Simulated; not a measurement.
# Timings for C2H8BGaO: MP2 and CCSD(T)

C2H8BGaO has 13 atoms, and is taken here as neutral and with spin multiplicity 1. A run at the CCSD(T)/def2-SVP level (128 basis functions) took 18 s, on 2 threads of an Intel Xeon Platinum 8488C (Sapphire Rapids). Every run below took under a minute.

Neighbour distances include: Ga–C 1.98 to 2.39 Å, Ga–B 2.22 Å, C–O 1.36 Å, B–C 1.48 Å. Single points, computed with an electronic-structure code. Each run used 2 threads of an Intel Xeon Platinum 8488C (Sapphire Rapids).
- MP2 (def2-TZVPP, 284 functions; 13 frozen orbitals): 8.1 s; energy −2104.15759 hartree, correlation energy −0.94193 hartree
- CCSD(T) (def2-SVP, 128 functions; 13 frozen orbitals): 18 s; energy −2103.61491 hartree, correlation energy −0.85721 hartree

No cost ratio is given, since the runs differ in settings.

The CCSD(T)/def2-SVP run was launched with `dft run input.yaml --threads 2 --pin off --max-ram 5220MiB --events-out events.jsonl --progress --plain --runs-dir runs`.

Each time is the wall time of a single run on a shared host, where other jobs can slow it. The program was a development build of December 2026, and later builds may differ in speed. Unless noted, its times include a search for a lower state from other starts. Results belong to these settings; their convergence is not shown here.
